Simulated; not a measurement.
# The cost of calculations on CH6LiSbSi

CH6LiSbSi (SMILES [Li][SiH](C)[SbH2]) has 10 atoms, and is taken here as neutral and with spin multiplicity 1. A run at the CCSD(T)/def2-SVP level (97 basis functions) needed 6.6 s, on 2 threads of an Arm Neoverse V2. Every run below took under ten seconds.

Neighbour distances include: Si–Sb 2.61 Å, Si–C 1.92 Å, Li–Si 2.47 Å, Sb–H 1.72 Å. Single points, computed with an electronic-structure code. Settings: core potential. Each one ran with 2 threads of an Arm Neoverse V2.

| Method | Basis | Energy (hartree) | Correlation energy (hartree) | HOMO–LUMO gap (eV) | Dipole (D) | Wall time | Notes |
| --- | --- | --- | --- | --- | --- | --- | --- |
| PBE0 | def2-TZVPD (207 functions) | −578.81178 | – | 3.73 | 7.49 | 6.6 s | also forces |
| MP2 | def2-TZVPP (226 functions) | −577.72316 | −0.70739 | – | – | 4.5 s | 10 frozen orbitals |
| CCSD(T) | def2-SVP (97 functions) | −577.30233 | −0.44689 | – | – | 6.6 s | 10 frozen orbitals |

No ratio to PBE0/def2-TZVPD is drawn for MP2/def2-TZVPP or CCSD(T)/def2-SVP, since the runs differ in settings.

The CCSD(T)/def2-SVP run was launched with `dft run input.yaml --threads 2 --pin off --max-ram 4350MiB --events-out events.jsonl --progress --plain --runs-dir runs`.

Times are wall-clock times, each measured once on a shared host, where other jobs can slow it. The times of the program are those of a development build of December 2026. Unless noted, its times include a search for a lower state from other starts. Results belong to these settings; their convergence is not shown here.
